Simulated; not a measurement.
# CH8O2Si2: results and run times by method

CH8O2Si2 (SMILES OC(O)([SiH3])[SiH3]) has 13 atoms, and is taken here as neutral and with spin multiplicity 1. A run at the CCSD(T)/def2-TZVPP level (289 basis functions) finished in 67 s, on 4 threads of an Intel Xeon 6975P-C (Granite Rapids). Every run below took under five minutes.

Neighbour distances: Si–C 1.91 Å, C–O 1.42 Å, Si–H 1.48 to 1.50 Å, O–H 0.96 Å. Single points, computed with an electronic-structure code. Each one ran with 4 threads of an Intel Xeon 6975P-C (Granite Rapids).

| Method | Basis | Energy (hartree) | Correlation energy (hartree) | HOMO–LUMO gap (eV) | Dipole (D) | Wall time | Notes |
| --- | --- | --- | --- | --- | --- | --- | --- |
| BLYP-D4 | def2-TZVPP (289 functions) | −772.38066 | – | 5.28 | – | 1.4 s |  |
| revPBE-D4 | def2-TZVPP (289 functions) | −772.26425 | – | 5.34 | – | 1.4 s |  |
| B97M-V | def2-TZVPP (289 functions) | −772.21950 | – | 5.81 | – | 4.6 s |  |
| r²SCAN-D4 | def2-TZVPP (289 functions) | −772.26668 | – | 5.94 | 2.14 | 2.7 s | also forces |
| HSE06-D4 | def2-TZVPP (289 functions) | −771.94592 | – | 6.70 | – | 2.5 s |  |
| PBE0-D4 | def2-TZVPP (289 functions) | −771.96928 | – | 7.47 | – | 2.5 s |  |
| r²SCAN0-D4 | def2-TZVPP (289 functions) | −772.23203 | – | 7.90 | – | 3.1 s |  |
| PBE-QIDH | def2-TZVPP (289 functions) | −771.76442 | – | – | – | 3.9 s | 13 frozen orbitals |
| MP2 | def2-QZVPP (551 functions) | −771.18895 | −0.97917 | – | – | 18 s | 13 frozen orbitals |
| RPA@PBE | def2-TZVPP (289 functions) | −771.64217 | −1.53332 | – | – | 4.4 s | 13 frozen orbitals |
| CCSD(T) | def2-TZVPP (289 functions) | −771.18069 | −0.99802 | – | – | 67 s | 13 frozen orbitals |

With matching settings and hardware, PBE-QIDH/def2-TZVPP took about 2.8 times as long as BLYP-D4/def2-TZVPP, RPA@PBE/def2-TZVPP about 3.1 times and CCSD(T)/def2-TZVPP about 48 times. No ratio to BLYP-D4/def2-TZVPP is drawn for r²SCAN-D4/def2-TZVPP or MP2/def2-QZVPP, since the runs differ in settings.

The CCSD(T)/def2-TZVPP run was launched with `dft run in.yaml --threads 4 --pin off --events-out ev --progress --plain --max-ram 10444MiB`.

Each time is the wall time of a single run on a host shared with other jobs, which makes it rough. The times of the program are those of a development build of December 2026. Unless noted, its times include a search for a lower state from other starts. Results belong to these settings; their convergence is not shown here.
